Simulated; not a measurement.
# The cost of calculations on Si3S6

Si3S6 has 9 atoms, and is taken here with a charge of −1 and with spin multiplicity 2. A run at the B3LYP-D4/def2-SVP level (162 basis functions) took 11 s, on 4 threads of an Arm Neoverse V2, building on an earlier run. Every run below took under a minute.

Neighbour distances: S–S 2.13 Å, Si–S 1.96 to 2.18 Å. Single points, run with an electronic-structure code. Settings: def2-SVP (162 functions); unrestricted; no search from other starts. Each run used 4 threads of an Arm Neoverse V2.

| Method | Energy (hartree) | Wall time | Notes |
| --- | --- | --- | --- |
| PBE-D4 | −3255.50003 | 6.0 s | started from an earlier run |
| B3LYP-D4 | −3257.08551 | 11 s | started from an earlier run |
| PBE0-D4 | −3255.75815 | 9.5 s |  |

No ratio to PBE-D4 is drawn for B3LYP-D4 or PBE0-D4, because of different settings or a start from an earlier run. The highest filled level lies above zero in at least one run, where the extra charge is then held only by the finite basis.

The B3LYP-D4 run was launched with `dft run in.yaml --threads 4 --pin off --events-out ev --progress --plain --max-ram 4787MiB`.

Each time is the wall time of a single run on a shared host, where other jobs can slow it. The times of the program are those of a development build of December 2026. Results belong to these settings; their convergence is not shown here.
